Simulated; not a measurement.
# AlSiNH5ClF at 2 levels of theory: results, times and hardware

AlSiNH5ClF (SMILES [NH3+][SiH2][Al]([F])[Cl]) has 10 atoms, and is taken here with a charge of +1 and with spin multiplicity 1. A run at the r²SCAN-D4/def2-SVP level (107 basis functions) took 1.5 s, on 2 threads of an Intel Xeon 6975P-C (Granite Rapids). Every run below took under ten seconds.

Neighbour distances include: Al–Cl 2.01 Å, Al–Si 2.45 Å, Al–F 1.64 Å, Si–N 1.99 Å. Single points, computed with an electronic-structure code. Each run used 2 threads of an Intel Xeon 6975P-C (Granite Rapids).
- r²SCAN-D4 (def2-SVP, 107 functions; no search from other starts): 1.5 s; energy −1149.04811 hartree, HOMO–LUMO gap 5.79 eV
- HF (STO-3G, 42 functions): 0.18 s; energy −1133.91421 hartree

No cost ratio is given, since the runs differ in settings.

The r²SCAN-D4/def2-SVP run was launched with `dft run input.yaml --threads 2 --pin off --max-ram 4350MiB --events-out events.jsonl --progress --plain --runs-dir runs`.

Each time is the wall time of a single run on a shared host, where other jobs can slow it. The times of the program are those of a development build of December 2026. Unless noted, its times include a search for a lower state from other starts. Results belong to these settings; their convergence is not shown here.
